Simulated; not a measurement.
# The cost of calculations on C4H9F3OZr

C4H9F3OZr has 18 atoms, and is taken here with a charge of +1 and with spin multiplicity 2. A run at the PBE0-D4/def2-TZVP level (342 basis functions) finished in 18 s, on 4 threads of an Intel Xeon Platinum 8488C (Sapphire Rapids), building on an earlier run. Every run below took under a minute.

Neighbour distances include: Zr–F 1.88 Å, Zr–O 2.03 Å, C–O 1.32 Å, C–C 1.51 to 1.83 Å. Single points, computed with an electronic-structure code. Settings: def2-TZVP (342 functions); unrestricted; no search from other starts; core potential; started from an earlier run. Hardware for each run: 4 threads of an Intel Xeon Platinum 8488C (Sapphire Rapids).
- PBE-D4: 7.5 s; energy −579.31342 hartree
- PBE0-D4: 18 s; energy −579.29367 hartree

No ratio is drawn from the two times, because of a start from an earlier run.

Neighbour distances at the start include: Zr–F 1.92 Å, Zr–O 1.90 Å, C–O 1.43 Å, C–C 1.53 Å. Geometry optimisation, computed with an electronic-structure code. Settings: def2-SVP (188 functions); unrestricted; no search from other starts; core potential. r²SCAN-D4 took 49 s on 4 threads of an Intel Xeon Platinum 8488C (Sapphire Rapids). Result: energy −578.99979 hartree.

The PBE0-D4/def2-TZVP run was launched with `dft run in.yaml --threads 4 --pin off --events-out ev --progress --plain --max-ram 4787MiB`.

Each time is the wall time of a single run on a host shared with other jobs, which makes it rough. The program was a development build of December 2026, and later builds may differ in speed. Results belong to these settings; their convergence is not shown here.
